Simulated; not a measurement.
# AlN2HSeF at 2 levels of theory: results, times and hardware

AlN2HSeF has 6 atoms, and is taken here as neutral and with spin multiplicity 2. A run at the r²SCAN-D4/def2-SVP level (97 basis functions) finished in 4.2 s, on 2 threads of an Arm Neoverse V1. Every run below took under ten seconds.

Neighbour distances include: Al–Se 2.52 Å, N–Se 1.78 Å, Al–F 1.64 Å, Al–N 1.92 to 2.31 Å. Single points, run with an electronic-structure code. Settings: unrestricted. Hardware for each run: 2 threads of an Arm Neoverse V1.

| Method | Basis | Energy (hartree) | Wall time | Notes |
| --- | --- | --- | --- | --- |
| r²SCAN-D4 | def2-SVP (97 functions) | −2853.30156 | 4.2 s | no search from other starts |
| HF | STO-3G (43 functions) | −2818.69732 | 0.54 s |  |

No cost ratio is given, since the runs differ in settings. ⟨S²⟩ of the unrestricted determinant reaches 0.94, against 0.75 for a pure spin state.

The r²SCAN-D4/def2-SVP run was launched with `dft run input.yaml --threads 2 --pin off --max-ram 4350MiB --events-out events.jsonl --progress --plain --runs-dir runs`.

Times are wall-clock times, each measured once on a shared host, where other jobs can slow it. The program was a development build of December 2026, and later builds may differ in speed. Unless noted, its times include a search for a lower state from other starts. The results hold for the settings shown, and need not be converged.
